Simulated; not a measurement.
# What PBE and PBE0 cost for C14H42Si6

C14H42Si6 has 62 atoms, and is taken here with a charge of +1 and with spin multiplicity 2. A run at the PBE0-D4/def2-TZVP level (908 basis functions) needed 11 s, on one NVIDIA H100 GPU and 2 threads of an AMD EPYC 7R13 (Zen 3).

Neighbour distances: Si–Si 2.36 to 2.37 Å, Si–C 1.90 to 1.91 Å, C–H 1.11 Å. Single points, computed with an electronic-structure code. Settings: def2-TZVP (908 functions); unrestricted; no search from other starts; density fitting. Hardware for each run: one NVIDIA H100 GPU and 2 threads of an AMD EPYC 7R13 (Zen 3).

| Method | Energy (hartree) | Wall time | Notes |
| --- | --- | --- | --- |
| PBE-D4 | −2294.27930 | 10 s | started from an earlier run |
| PBE0-D4 | −2294.54881 | 11 s |  |

No cost ratio is given, since the runs differ in settings.

The PBE0-D4 run was launched with `dft run in.yaml --threads 2 --pin off --events-out ev --progress --plain --max-ram 32768MiB --backend cuda --devices 0, --max-vram 18GiB`.

Times are wall-clock times, each measured once on a host shared with other jobs, which makes it rough. Other jobs may have used the GPU too. The program was a development build of December 2026, and later builds may differ in speed. The results hold for the settings shown, and need not be converged.
